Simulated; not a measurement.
Ti24H2O49 at 4 levels of theory: results, times and hardware

The system is a slab of composition Ti24H2O49. A run at the HSE06-D3(BJ) level (75 atoms, 3×2×1 k mesh) finished in 65 s, on one NVIDIA H100 GPU and 4 threads of an AMD EPYC 7R13 (Zen 3). Every run below took under five minutes.

Cell: 75 atoms, edges of 6.497, 8.877 and 27.775 Å, angles of 90°. Single points, computed with an electronic-structure code. Settings: a 3×2×1 k mesh; no spin polarisation. Each run used one NVIDIA H100 GPU and 4 threads of an AMD EPYC 7R13 (Zen 3).

Method        Basis        Gap (eV)  Largest force (eV/Å)  Wall time  Notes
PBE           PAW, 420 eV  1.67      3.704                 9.0 s      also forces
PBEsol        PAW, 420 eV  1.66      3.637                 15 s       also forces
r²SCAN        PAW, 500 eV  1.95      3.897                 19 s       also forces
HSE06-D3(BJ)  PAW, 420 eV  3.02      –                     65 s

No ratio to PBE is drawn for r²SCAN or HSE06-D3(BJ), since the runs differ in settings. From PBE to HSE06-D3(BJ) the gap goes from 1.67 to 3.02 eV. The forces show that the atoms are well away from equilibrium.

Times are wall-clock times, each measured once on a shared host, where other jobs can slow it. Other jobs may have used the GPU too. The program was a development build of December 2026, and later builds may differ in speed. Gaps lie between the cell's highest filled and lowest empty level on the k mesh. Results belong to these settings; their convergence is not shown here.
